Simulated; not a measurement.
# C2H7NZn at 2 levels of theory: results, times and hardware

C2H7NZn has 11 atoms, and is taken here as neutral and with spin multiplicity 1. A run at the r²SCAN-D4/def2-SVP level (108 basis functions) took 2.8 s, on 2 threads of an Arm Neoverse V1. Every run below took under ten seconds.

Neighbour distances include: Zn–N 1.88 Å, C–N 1.36 Å, C–C 1.54 Å, Zn–H 1.51 Å. Single points, computed with an electronic-structure code. Each run used 2 threads of an Arm Neoverse V1.

| Method | Basis | Energy (hartree) | HOMO–LUMO gap (eV) | Wall time | Notes |
| --- | --- | --- | --- | --- | --- |
| r²SCAN-D4 | def2-SVP (108 functions) | −1913.94716 | 0.46 | 2.8 s | no search from other starts |
| HF | STO-3G (40 functions) | −1889.78317 | – | 1.3 s |  |

No cost ratio is given, since the runs differ in settings.

The r²SCAN-D4/def2-SVP run was launched with `dft run input.yaml --threads 2 --pin off --max-ram 5220MiB --events-out events.jsonl --progress --plain --runs-dir runs`.

Times are wall-clock times, each measured once on a host shared with other jobs, which makes it rough. The program was a development build of December 2026, and later builds may differ in speed. Unless noted, its times include a search for a lower state from other starts. The results hold for the settings shown, and need not be converged.
